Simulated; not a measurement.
How long does RPA@PBE take for In8Sb7H24?

In8Sb7H24 has 39 atoms, and is taken here with a charge of −1 and with spin multiplicity 1. A run at the RPA@PBE/def2-SVP level (510 basis functions) finished in 18 s, on one NVIDIA H100 GPU and 2 threads of an AMD EPYC 7R13 (Zen 3), building on an earlier run. Every run below took under a minute.

Neighbour distances: In–Sb 2.81 to 2.94 Å, Sb–H 1.72 to 1.73 Å, In–H 1.75 Å. Single points, computed with an electronic-structure code. Settings: def2-SVP (510 functions); no search from other starts; core potential; started from an earlier run. Each run used one NVIDIA H100 GPU and 2 threads of an AMD EPYC 7R13 (Zen 3).

Method      Energy (hartree)  Correlation energy (hartree)  HOMO–LUMO gap (eV)  Wall time  Notes
PBE-D4      −3217.44600       –                             3.12                9.0 s      density fitting
r²SCAN-D4   −3218.69938       –                             3.49                15 s       density fitting; also forces
LC-ωPBE     −3217.91900       –                             8.52                12 s       density fitting
PBE0-D4     −3217.57211       –                             4.62                15 s       density fitting; also forces
r²SCANh-D4  −3218.51539       –                             4.02                9.6 s      density fitting
B2PLYP      −3213.19958       –                             –                   14 s       60 frozen orbitals; density fitting
MP2         −3204.27576       −1.67925                      –                   13 s       60 frozen orbitals
RPA@PBE     −3205.38774       −3.07606                      –                   18 s       60 frozen orbitals

No ratio to PBE-D4 is drawn for the higher levels, because of different settings or a start from an earlier run.

The RPA@PBE run was launched with:
    dft run in.yaml --threads 2 --pin off --events-out ev --progress --plain --max-ram 32768MiB --backend cuda --devices 0, --max-vram 18GiB

Times are wall-clock times, each measured once on a shared host, where other jobs can slow it. Other jobs may have used the GPU too. The program was a development build of December 2026, and later builds may differ in speed. The results hold for the settings shown, and need not be converged.
